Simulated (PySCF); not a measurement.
# The cost of calculations on C2H2Cl2F

C2H2Cl2F (SMILES [CH2]C(F)(Cl)Cl) has 7 atoms, and is taken here as neutral and with spin multiplicity 2. A run at the M06-2X/def2-TZVP level (179 basis functions) needed 25 s in PySCF, on 1 thread of an Arm Neoverse V1.

Neighbour distances: C–Cl 1.79 to 1.80 Å, C–F 1.34 Å, C–C 1.47 Å, C–H 1.09 Å. Single points, computed with PySCF 2.14.0 (with in-house routines). Settings: unrestricted; density fitting. Each run used 1 thread of an Arm Neoverse V1.
- PBE-D3(BJ) (ma-def2-SVP, 108 functions): 4.5 s; energy −1096.62172 hartree, dipole 1.87 D
- M06-2X (def2-TZVP, 179 functions): 25 s; energy −1097.58824 hartree, dipole 1.98 D

No cost ratio is given, since the runs differ in settings.

Times are wall-clock times, each measured once on a host shared with other jobs, which makes it rough. Results belong to these settings; their convergence is not shown here.
